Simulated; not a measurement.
# What r²SCAN and CCSD(T) cost for Si4PNH12

Si4PNH12 (SMILES [SiH3]N[SiH2][SiH2]P[SiH3]) has 18 atoms, and is taken here as neutral and with spin multiplicity 1. A run at the CCSD(T)/def2-SVP level (164 basis functions) took 26 s, on 4 threads of an Arm Neoverse V2. Every run below took under a minute.

Neighbour distances include: Si–P 2.27 to 2.28 Å, Si–Si 2.36 Å, Si–N 1.74 to 1.75 Å, P–H 1.43 Å. Single points, computed with an electronic-structure code. Each run used 4 threads of an Arm Neoverse V2.

| Method | Basis | Energy (hartree) | Correlation energy (hartree) | Wall time | Notes |
| --- | --- | --- | --- | --- | --- |
| MP2 | def2-TZVPP (409 functions) | −1558.91592 | −0.87804 | 13 s | 26 frozen orbitals |
| CCSD(T) | def2-SVP (164 functions) | −1558.26242 | −0.82498 | 26 s | 26 frozen orbitals |

No ratio is drawn from the two times, since the runs differ in settings.

Another geometry was used too. Neighbour distances include: Si–P 2.22 to 2.24 Å, Si–Si 2.32 Å, Si–N 1.73 to 1.74 Å, P–H 1.38 Å. Single point, run with an electronic-structure code. Settings: def2-SVP (164 functions); no search from other starts. r²SCAN-D4 took 2.4 s on 4 threads of an Arm Neoverse V2. Result: energy −1560.65154 hartree.

The CCSD(T)/def2-SVP run was launched with `dft run input.yaml --threads 4 --pin off --max-ram 7830MiB --events-out events.jsonl --progress --plain --runs-dir runs`.

Times are wall-clock times, each measured once on a host shared with other jobs, which makes it rough. The program was a development build of December 2026, and later builds may differ in speed. Unless noted, its times include a search for a lower state from other starts. The results hold for the settings shown, and need not be converged.
